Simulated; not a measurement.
# Timings for Tl2Sn2S3: PBE, HSE06 and more

The system is a crystal of composition Tl2Sn2S3. A run at the HSE06 level (14 atoms, 2×2×2 k mesh) finished in 69 s, on one NVIDIA H100 GPU and 2 threads of an AMD EPYC 7R13 (Zen 3). Every run below took under five minutes.

Cell: 14 atoms, space group C2/c, edges of 8.141, 8.141 and 7.045 Å, angles of 103.9°, 103.9° and 58.5°, 27.33 Å³ per atom. Single points with forces, stress and bands on a path, run with an electronic-structure code. Settings: no spin polarisation. Each run used one NVIDIA H100 GPU and 2 threads of an AMD EPYC 7R13 (Zen 3).

| Method | Basis | k mesh | Gap (eV) | Pressure (GPa) | Largest force (eV/Å) | Wall time | Notes |
| --- | --- | --- | --- | --- | --- | --- | --- |
| PBE | PAW, 420 eV | 4×4×4 | 0.63 | 2.1 | 0.200 | 27 s |  |
| r²SCAN | PAW, 500 eV | 4×4×4 | 0.86 | 0.9 | 0.034 | 21 s | also fields on a grid |
| HSE06 | PAW, 420 eV | 2×2×2 | 1.09 | 0.9 | 0.140 | 69 s |  |
| PBE0 | PAW, 420 eV | 2×2×2 | 1.72 | 0.9 | 0.156 | 57 s | also fields on a grid |

No ratio to PBE is drawn for r²SCAN, HSE06 or PBE0, since the runs differ in settings.

Starting cell: 14 atoms, space group C2/c, edges of 8.101, 8.101 and 7.055 Å, angles of 104°, 104° and 58.5°, 27.09 Å³ per atom. Relaxation of cell and atoms, computed with an electronic-structure code. Settings: plane waves to 500 eV with PAW; a 4×4×4 k mesh; no spin polarisation. r²SCAN+rVV10 took 1.9 min on one NVIDIA H100 GPU and 2 threads of an AMD EPYC 7R13 (Zen 3). Result: relaxed volume 27.33 Å³/atom, gap 0.82 eV.

Times are wall-clock times, each measured once on a host shared with other jobs, which makes it rough. Other jobs may have used the GPU too. The times of the program are those of a development build of December 2026. Gaps are read on the k mesh, which can miss the band edges. Results belong to these settings; their convergence is not shown here.
